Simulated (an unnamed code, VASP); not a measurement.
# How long does r²SCAN take for Ru14Rh?

The system is a slab of composition Ru14Rh. A relaxation of the atoms at the r²SCAN level (15 atoms, 6×6×1 k mesh) took 86 s in the unnamed code, on 4 threads of an Arm Neoverse V2.

Starting cell: 15 atoms, edges of 4.682, 4.682 and 20.541 Å, angles of 90°, 90° and 120°. Relaxation of the atoms, run with the unnamed code. Settings: plane waves to 500 eV with PAW (an earlier set); a 6×6×1 k mesh; no spin polarisation. r²SCAN took 86 s on 4 threads of an Arm Neoverse V2. Result: no gap.

Another structure of this composition, at the start: 15 atoms, edges of 4.711, 4.711 and 20.594 Å, angles of 90°, 90° and 120°. Relaxation of the atoms, run with VASP 6.6.1. Settings: plane waves to 450 eV with PAW (Rh_pv, Ru_pv); a 9×9×1 k mesh; no spin polarisation; PBE with 1 MPI rank on an Intel Xeon (Emerald Rapids). Result: no gap.

The r²SCAN run was launched with `dft run input.yaml --threads 4 --pin off --max-ram 10240MiB --backend cpu --events-out ev --progress --plain --runs-dir out`.

Each time is the wall time of a single run on a shared host, where other jobs can slow it. The unnamed code was a development build of December 2026, and later builds may differ in speed. The results hold for the settings shown, and need not be converged.
